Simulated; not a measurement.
# SrPd3: results and run times by method

The system is a crystal of composition SrPd3. A relaxation of cell and atoms at the r²SCAN level (4 atoms, 10×10×10 k mesh) finished in 1.7 min, on 1 thread of an Arm Neoverse V1. Every run below took under five minutes.

Starting cell: 4 atoms, space group Pm-3m, edges of 4.118 Å, angles of 90°, 17.46 Å³ per atom. Relaxation of cell and atoms, run with an electronic-structure code. Settings: plane waves to 500 eV with PAW; a 10×10×10 k mesh; no spin polarisation. r²SCAN took 1.7 min on 1 thread of an Arm Neoverse V1. Result: relaxed volume 18.60 Å³/atom, no gap.

Starting cell: 4 atoms, space group Pm-3m, edges of 4.292 Å, angles of 90°, 19.76 Å³ per atom. Relaxation of cell and atoms, run with an electronic-structure code. Settings: plane waves to 420 eV with PAW; a 12×12×12 k mesh; no spin polarisation. PBE took 78 s on 1 thread of an Arm Neoverse V1. Result: relaxed volume 19.14 Å³/atom, no gap.

The r²SCAN run was launched with `dft run input.yaml --threads 1 --pin off --max-ram 2560MiB --backend cpu --events-out ev --progress --plain --runs-dir out`.

Times are wall-clock times, each measured once on a host shared with other jobs, which makes it rough. The program was a development build of December 2026, and later builds may differ in speed. The results hold for the settings shown, and need not be converged.
